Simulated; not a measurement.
How long does CCSD(T) take for Ge2Te3?

Ge2Te3 has 5 atoms, and is taken here as neutral and with spin multiplicity 1. A run at the CCSD(T)/def2-SVP level (142 basis functions) finished in 60 s, on 4 threads of an Arm Neoverse V1, building on an earlier run. Every run below took under five minutes.

Neighbour distances: Te–Te 2.78 Å, Ge–Te 2.53 to 2.85 Å. Single points, computed with an electronic-structure code. Settings: no search from other starts. Each run used 4 threads of an Arm Neoverse V1.

Method        Basis                      Energy (hartree)  Correlation energy (hartree)  HOMO–LUMO gap (eV)  Dipole (D)  Wall time  Notes
PBE-D4        def2-TZVP (246 functions)  −4957.62742       –                             1.50                0.82        5.5 s      core potential; started from an earlier run; also forces
revPBE-D4     def2-TZVP (246 functions)  −4958.09163       –                             1.52                –           4.2 s      core potential; started from an earlier run
r²SCAN-D4     def2-TZVP (246 functions)  −4958.53946       –                             1.71                –           10 s       core potential; started from an earlier run
HF            STO-3G (117 functions)     −23745.04063      –                             8.75                –           2.7 s
BHLYP-D4      def2-TZVP (246 functions)  −4958.04129       –                             4.54                –           15 s       core potential; started from an earlier run
CAM-B3LYP-D4  def2-TZVP (246 functions)  −4958.45487       –                             5.04                –           13 s       core potential; started from an earlier run
PBE0-D4       def2-TZVP (246 functions)  −4957.76582       –                             3.02                –           13 s       core potential; started from an earlier run
MP2           def2-TZVP (246 functions)  −4953.71869       −1.85242                      –                   –           13 s       30 frozen orbitals; core potential; started from an earlier run
CCSD(T)       def2-SVP (142 functions)   −4952.12832       −0.82310                      –                   –           60 s       30 frozen orbitals; core potential; started from an earlier run

No ratio to PBE-D4/def2-TZVP is drawn for the higher levels, since the runs differ in settings.

The CCSD(T)/def2-SVP run was launched with:
    dft run in.yaml --threads 4 --pin off --events-out ev --progress --plain --max-ram 4787MiB

Each time is the wall time of a single run on a host shared with other jobs, which makes it rough. The times of the program are those of a development build of December 2026. Results belong to these settings; their convergence is not shown here.
